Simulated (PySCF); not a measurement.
C4H10N at 2 levels of theory: results, times and hardware

C4H10N (SMILES C[CH]CCN) has 15 atoms, and is taken here as neutral and with spin multiplicity 2. A run at the B3LYP-D3(BJ)/def2-TZVP level (215 basis functions) took 19 s in PySCF, on 1 thread of an Arm Neoverse V1. Every run below took under a minute.

Neighbour distances: C–N 1.45 Å, C–C 1.48 to 1.52 Å, N–H 1.02 Å, C–H 1.09 to 1.12 Å. Single points, run with PySCF 2.14.0 (with in-house routines). Settings: def2-TZVP (215 functions); unrestricted; density fitting. Each run used 1 thread of an Arm Neoverse V1.

Method        Energy (hartree)  Dipole (D)  Wall time
B3LYP-D3(BJ)  −213.23950        1.35        19 s
PBE0-D3(BJ)   −212.96108        1.36        18 s

No ratio is drawn from the two times, because of possibly different loads on the hosts.

Each time is the wall time of a single run on a host shared with other jobs, which makes it rough. The results hold for the settings shown, and need not be converged.
